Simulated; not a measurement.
# The cost of calculations on InSiHOF2

InSiHOF2 (SMILES F[SiH](F)[O][In]) has 6 atoms, and is taken here as neutral and with spin multiplicity 3, which need not be its ground state. A run at the PBE0/def2-TZVPD level (228 basis functions) took 4.3 min, on 1 thread of an Intel Xeon at 2.5 GHz (Skylake/Cascade Lake). Every run below took under five minutes.

Neighbour distances: In–O 2.06 Å, Si–F 1.62 Å, Si–O 1.61 Å, Si–H 1.48 Å. Single point, run with an electronic-structure code. Settings: def2-TZVPD (228 functions); unrestricted; core potential. PBE0 took 4.3 min on 1 thread of an Intel Xeon at 2.5 GHz (Skylake/Cascade Lake). Result: energy −754.99273 hartree.

Another geometry was used too. Neighbour distances: In–O 2.06 Å, Si–F 1.61 Å, Si–O 1.57 Å, Si–H 1.44 Å. Single point, computed with an electronic-structure code. Settings: def2-SVP (91 functions); unrestricted; no search from other starts; core potential. r²SCAN-D4 took 18 s on 1 thread of an Intel Xeon at 2.5 GHz (Skylake/Cascade Lake). Result: energy −754.83891 hartree.

The PBE0/def2-TZVPD run was launched with `dft run input.yaml --threads 1 --pin off --max-ram 2610MiB --events-out events.jsonl --progress --plain --runs-dir runs`.

Each time is the wall time of a single run on a shared host, where other jobs can slow it. The times of the program are those of a development build of December 2026. Unless noted, its times include a search for a lower state from other starts. The results hold for the settings shown, and need not be converged.
